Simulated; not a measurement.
# The cost of calculations on Si2NH5O2F2

Si2NH5O2F2 (SMILES O[SiH](O)N[SiH](F)F) has 12 atoms, and is taken here as neutral and with spin multiplicity 1. A run at the CCSD(T)/def2-TZVPP level (309 basis functions) finished in 13 s, on one NVIDIA H100 GPU and 2 threads of an AMD EPYC 7R13 (Zen 3). Every run below took under a minute.

Neighbour distances include: Si–F 1.59 Å, Si–O 1.63 to 1.64 Å, Si–N 1.70 to 1.72 Å, Si–H 1.47 to 1.48 Å. Single points, computed with an electronic-structure code. Each one ran with one NVIDIA H100 GPU and 2 threads of an AMD EPYC 7R13 (Zen 3).

| Method | Basis | Energy (hartree) | Correlation energy (hartree) | HOMO–LUMO gap (eV) | Dipole (D) | Wall time | Notes |
| --- | --- | --- | --- | --- | --- | --- | --- |
| PBE-D4 | def2-TZVPP (309 functions) | −986.69135 | – | 6.73 | 2.11 | 7.5 s | also forces |
| r²SCAN-D4 | def2-TZVPP (309 functions) | −987.17715 | – | 7.64 | 2.15 | 6.5 s | also forces |
| B3LYP-D4 | def2-TZVPP (309 functions) | −987.46495 | – | 8.48 | 2.18 | 12 s | also forces |
| PBE0-D4 | def2-TZVPP (309 functions) | −986.75346 | – | 9.07 | – | 6.0 s |  |
| ωB97X-V | def2-TZVPP (309 functions) | −987.17851 | – | 13.49 | – | 11 s |  |
| B2PLYP | def2-TZVPP (309 functions) | −986.93292 | – | – | – | 6.5 s | 15 frozen orbitals |
| MP2 | def2-QZVPP (575 functions) | −985.95813 | −1.54139 | – | – | 7.5 s | 15 frozen orbitals |
| CCSD(T) | def2-TZVPP (309 functions) | −985.86790 | −1.49057 | – | – | 13 s | 15 frozen orbitals |

No ratio to PBE-D4/def2-TZVPP is drawn for the higher levels, because of different settings or a GPU on a shared host.

The CCSD(T)/def2-TZVPP run was launched with `dft run in.yaml --threads 2 --pin off --events-out ev --progress --plain --max-ram 32768MiB --backend cuda --devices 0, --max-vram 18GiB`.

Each time is the wall time of a single run on a host shared with other jobs, which makes it rough. Other jobs may have used the GPU too. The program was a development build of December 2026, and later builds may differ in speed. Unless noted, its times include a search for a lower state from other starts. The results hold for the settings shown, and need not be converged.
